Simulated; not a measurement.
# What LDA and CCSD(T) cost for CH4GaNSi

CH4GaNSi (SMILES N#C[SiH2][GaH2]) has 8 atoms, and is taken here as neutral and with spin multiplicity 1. A run at the CCSD(T)/def2-TZVPP level (208 basis functions) needed 2.2 min, on 2 threads of an Arm Neoverse V1. Every run below took under five minutes.

Neighbour distances include: Ga–Si 2.42 Å, Si–C 1.85 Å, C–N 1.15 Å, Ga–H 1.56 to 1.57 Å. Single points, computed with an electronic-structure code. Each run used 2 threads of an Arm Neoverse V1.

| Method | Basis | Energy (hartree) | Correlation energy (hartree) | HOMO–LUMO gap (eV) | Dipole (D) | Wall time | Notes |
| --- | --- | --- | --- | --- | --- | --- | --- |
| LDA | def2-TZVPP (208 functions) | −2304.60386 | – | 3.49 | – | 1.8 s |  |
| BLYP-D4 | def2-TZVPP (208 functions) | −2309.68085 | – | 3.56 | – | 3.3 s |  |
| B97M-V | def2-TZVPP (208 functions) | −2309.17776 | – | 3.97 | – | 14 s |  |
| r²SCAN-D4 | def2-TZVPP (208 functions) | −2309.53305 | – | 4.11 | 3.85 | 7.5 s | also forces |
| HSE06-D4 | def2-TZVPP (208 functions) | −2309.12610 | – | 4.76 | – | 5.0 s |  |
| PBE0-D4 | def2-TZVPP (208 functions) | −2309.13876 | – | 5.52 | – | 4.4 s |  |
| ωB97X-V | def2-TZVPP (208 functions) | −2309.37316 | – | 9.70 | – | 13 s |  |
| PBE-QIDH | def2-TZVPP (208 functions) | −2308.69541 | – | – | – | 8.5 s | 16 frozen orbitals |
| MP2 | def2-QZVPP (393 functions) | −2307.87533 | −0.96280 | – | – | 29 s | 16 frozen orbitals |
| RPA@PBE | def2-TZVPP (208 functions) | −2307.92067 | −1.12702 | – | – | 7.5 s | 16 frozen orbitals |
| CCSD(T) | def2-TZVPP (208 functions) | −2307.60219 | −0.74282 | – | – | 2.2 min | 16 frozen orbitals |

With matching settings and hardware, PBE-QIDH/def2-TZVPP took about 4.7 times as long as LDA/def2-TZVPP, RPA@PBE/def2-TZVPP about 4.1 times and CCSD(T)/def2-TZVPP about 73 times. No ratio to LDA/def2-TZVPP is drawn for r²SCAN-D4/def2-TZVPP or MP2/def2-QZVPP, since the runs differ in settings.

The CCSD(T)/def2-TZVPP run was launched with `dft run in.yaml --threads 2 --pin off --events-out ev --progress --plain --max-ram 4352MiB`.

Each time is the wall time of a single run on a shared host, where other jobs can slow it. The program was a development build of December 2026, and later builds may differ in speed. Unless noted, its times include a search for a lower state from other starts. The results hold for the settings shown, and need not be converged.
